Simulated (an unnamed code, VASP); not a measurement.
Sn32C31: results and run times by method

The system is a supercell of composition Sn32C31 with a charge of −4 per cell. A run at the HSE06 level (63 atoms, 1×1×1 shifted k mesh) needed 17 s in the unnamed code, on one NVIDIA GB200 GPU and 8 threads of an Arm Neoverse V2.

Cell: 63 atoms, edges of 10.068 Å, angles of 90°, 16.20 Å³ per atom. Single point with forces, populations and analysis of states, computed with the unnamed code. Settings: plane waves to 420 eV with PAW; a 1×1×1 shifted k mesh; no spin polarisation; symmetry off. HSE06 took 17 s on one NVIDIA GB200 GPU and 8 threads of an Arm Neoverse V2. Result: largest force 0.170 eV/Å.

At one k point in this cell, the results of HSE06 may be off.

The cell is the same as above. Single point with forces and stress, computed with VASP 6.6.1. Settings: plane waves to 520 eV with PAW (C, Sn_d); a 1×1×1 shifted k mesh; no spin polarisation; symmetry off; PBEsol. Result: largest force 0.278 eV/Å.

The HSE06 run was launched with:
    dft run in.yaml --threads 8 --pin off --max-ram 118750MiB --runs-dir r --events-out ev --progress --plain --backend cuda --devices 0, --max-vram 170GiB

Times are wall-clock times, each measured once on a host shared with other jobs, which makes it rough. Other jobs may have used the GPU too. The unnamed code was a development build of December 2026, and later builds may differ in speed. The results hold for the settings shown, and need not be converged.
